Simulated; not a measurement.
# CH3SSi2: results and run times by method

CH3SSi2 has 7 atoms, and is taken here with a charge of −1 and with spin multiplicity 1. A run at the CCSD(T)/def2-TZVPPD level (235 basis functions) needed 2.2 min, on 2 threads of an Arm Neoverse V1. Every run below took under five minutes.

Neighbour distances include: Si–Si 2.31 Å, C–S 1.72 Å, Si–C 1.77 to 1.82 Å, S–H 1.36 Å. Single points, computed with an electronic-structure code. Settings: def2-TZVPPD (235 functions). Each run used 2 threads of an Arm Neoverse V1.

| Method | Energy (hartree) | Correlation energy (hartree) | HOMO–LUMO gap (eV) | Wall time | Notes |
| --- | --- | --- | --- | --- | --- |
| PBE-D4 | −1016.61542 | – | – | 4.6 s |  |
| r²SCAN-D4 | −1017.01886 | – | – | 9.5 s |  |
| B3LYP-D4 | −1017.19004 | – | – | 7.0 s |  |
| PBE0-D4 | −1016.69693 | – | 4.23 | 7.0 s |  |
| ωB97M-V | −1017.03573 | – | – | 21 s |  |
| CCSD(T) | −1015.66324 | −0.66518 | – | 2.2 min | 16 frozen orbitals |

On like hardware and at like settings, r²SCAN-D4 took about 2.1 times as long as PBE-D4, ωB97M-V about 4.4 times and CCSD(T) about 28 times.

The CCSD(T) run was launched with `dft run in.yaml --threads 2 --pin off --events-out ev --progress --plain --max-ram 4352MiB`.

Each time is the wall time of a single run on a shared host, where other jobs can slow it. The times of the program are those of a development build of December 2026. Unless noted, its times include a search for a lower state from other starts. Results belong to these settings; their convergence is not shown here.
